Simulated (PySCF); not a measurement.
# Timings for C5H5ClO2: ωB97X-D and PBE0

C5H5ClO2 (SMILES COC(=O)C1=CC1Cl) has 13 atoms, and is taken here as neutral and with spin multiplicity 1. An NMR calculation at the PBE0/pcSseg-1 level (168 basis functions) finished in 21 s in PySCF, on 1 thread of an Intel Xeon Platinum 8488C (Sapphire Rapids). Every run below took under a minute.

Neighbour distances: C–Cl 1.79 Å, C–O 1.20 to 1.42 Å, C–C 1.31 to 1.48 Å, C–H 1.09 to 1.10 Å. TDDFT calculation with polarisability, computed with PySCF 2.14.0 (with in-house routines). Settings: def2-SVPD (213 functions); density fitting; continuum solvent, dichloromethane. ωB97X-D (6 singlets) took 41 s on 1 thread of an Intel Xeon Platinum 8488C (Sapphire Rapids). Result: lowest singlet excitation 5.00 eV, HOMO–LUMO gap 9.91 eV.

The geometry is the same as above. NMR calculation, run with PySCF 2.14.0 (with in-house routines). Settings: pcSseg-1 (168 functions); density fitting; continuum solvent, methanol. PBE0 took 21 s on 1 thread of an Intel Xeon Platinum 8488C (Sapphire Rapids). Result: mean C shielding 79.9 ppm, mean H shielding 26.34 ppm, HOMO–LUMO gap 6.29 eV.

Each time is the wall time of a single run on a shared host, where other jobs can slow it. The results hold for the settings shown, and need not be converged.
